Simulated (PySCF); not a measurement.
# How long does HSE06 take for C6H7P?

C6H7P (SMILES C#CP(C#C)CC) has 14 atoms, and is taken here as neutral and with spin multiplicity 1. A TDDFT calculation at the HSE06/aug-cc-pVDZ level (228 basis functions) took 92 s in PySCF, on 1 thread of an Arm Neoverse V1.

Neighbour distances: C–P 1.77 to 1.88 Å, C–C 1.20 to 1.52 Å, C–H 1.05 to 1.09 Å. TDDFT calculations with polarisability, run with PySCF 2.14.0 (with in-house routines). Settings: density fitting. Each one ran with 1 thread of an Arm Neoverse V1.

| Method | Basis | Lowest singlet excitation (eV) | HOMO–LUMO gap (eV) | Wall time | Notes |
| --- | --- | --- | --- | --- | --- |
| PW91 | IGLO-II (209 functions) | 4.74 | 4.55 | 18 s | 3 singlets and 2 triplets; Tamm–Dancoff; continuum solvent, chloroform |
| HSE06 | aug-cc-pVDZ (228 functions) | 5.13 | 5.71 | 92 s | 6 singlets and 5 triplets; Tamm–Dancoff |
| PBE0 | def2-SVPD (200 functions) | 5.13 | 6.53 | 30 s | 6 singlets and 2 triplets |

No ratio to PW91/IGLO-II is drawn for HSE06/aug-cc-pVDZ or PBE0/def2-SVPD, since the runs differ in settings.

Each time is the wall time of a single run on a shared host, where other jobs can slow it. Results belong to these settings; their convergence is not shown here.
